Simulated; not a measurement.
# AlNH5OBr at 2 levels of theory: results, times and hardware

AlNH5OBr has 9 atoms, and is taken here as neutral and with spin multiplicity 1. A geometry optimisation at the PBE0-D4/def2-SVP level (103 basis functions) finished in 24 s, on 2 threads of an Intel Xeon 6975P-C (Granite Rapids). Every run below took under a minute.

Neighbour distances at the start include: Al–Br 2.38 Å, Al–O 1.70 Å, Al–H 1.57 Å, O–H 0.96 Å. No bond of normal length joins AlH2OBr and NH3, which come within 2.75 Å. Geometry optimisation, run with an electronic-structure code. Settings: def2-SVP (103 functions). PBE0-D4 took 24 s on 2 threads of an Intel Xeon 6975P-C (Granite Rapids). Result: energy −2948.69001 hartree, dipole 4.91 D.

Neighbour distances at the start include: Al–Br 2.38 Å, Al–O 1.70 Å, Al–H 1.57 Å, O–H 0.96 Å. No bond of normal length joins AlH2OBr and NH3, which come within 2.76 Å. Geometry optimisation, computed with an electronic-structure code. Settings: def2-SVP (103 functions). r²SCAN-D4 took 22 s on 4 threads of an AMD EPYC 7B13 (Zen 3). Result: energy −2949.14241 hartree, dipole 5.02 D.

The PBE0-D4 run was launched with `dft run input.yaml --threads 2 --pin off --max-ram 3072MiB --backend cpu --events-out ev --progress --plain --runs-dir out`.

Times are wall-clock times, each measured once on a shared host, where other jobs can slow it. The times of the program are those of a development build of December 2026. Unless noted, its times include a search for a lower state from other starts. The results hold for the settings shown, and need not be converged.
